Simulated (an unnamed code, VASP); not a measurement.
# How long does HSE06 take for Sr3Mg?

The system is a crystal of composition Sr3Mg. A run at the HSE06 level (4 atoms, 6×6×2 k mesh) took 6.7 min in the unnamed code, on 2 threads of an Arm Neoverse V2.

Cell: 4 atoms, space group P-6m2, edges of 4.208, 4.208 and 12.373 Å, angles of 90°, 90° and 120°, 47.43 Å³ per atom. Single points with forces and stress, computed with VASP 6.6.1. Settings: no spin polarisation.

| Method | Basis | k mesh | Gap (eV) | Pressure (GPa) | Largest force (eV/Å) | Hardware | Notes |
| --- | --- | --- | --- | --- | --- | --- | --- |
| LDA | PAW (Mg, Sr_sv), 520 eV | 6×6×2 | none | −1.4 | 0.031 | 1 MPI rank, Intel Xeon Platinum 8259CL (Cascade Lake) |  |
| PBEsol | PAW (Mg, Sr_sv), 600 eV | 5×5×2 | none | −0.5 | 0.099 | 1 MPI rank, Intel Xeon |  |
| r²SCAN | PAW (Mg, Sr_sv), 520 eV | 11×11×4 | none | 0.4 | 0.004 | 1 MPI rank, Intel Xeon | also fields on a grid |

Another cell: 4 atoms, space group P-6m2, edges of 4.201, 4.201 and 12.463 Å, angles of 90°, 90° and 120°, 47.62 Å³ per atom. Single point with forces, stress, bands on a path, DOS, populations and fields on a grid, computed with the unnamed code. Settings: plane waves to 420 eV with PAW; a 6×6×2 k mesh; no spin polarisation. HSE06 took 6.7 min on 2 threads of an Arm Neoverse V2. Result: no gap, pressure 0.4 GPa, largest force 0.040 eV/Å.

The HSE06 run was launched with `dft run input.yaml --threads 2 --pin off --max-ram 5120MiB --backend cpu --events-out ev --progress --plain --runs-dir out`.

Times are wall-clock times, each measured once on a host shared with other jobs, which makes it rough. The times of the unnamed code are those of a development build of December 2026. Results belong to these settings; their convergence is not shown here.
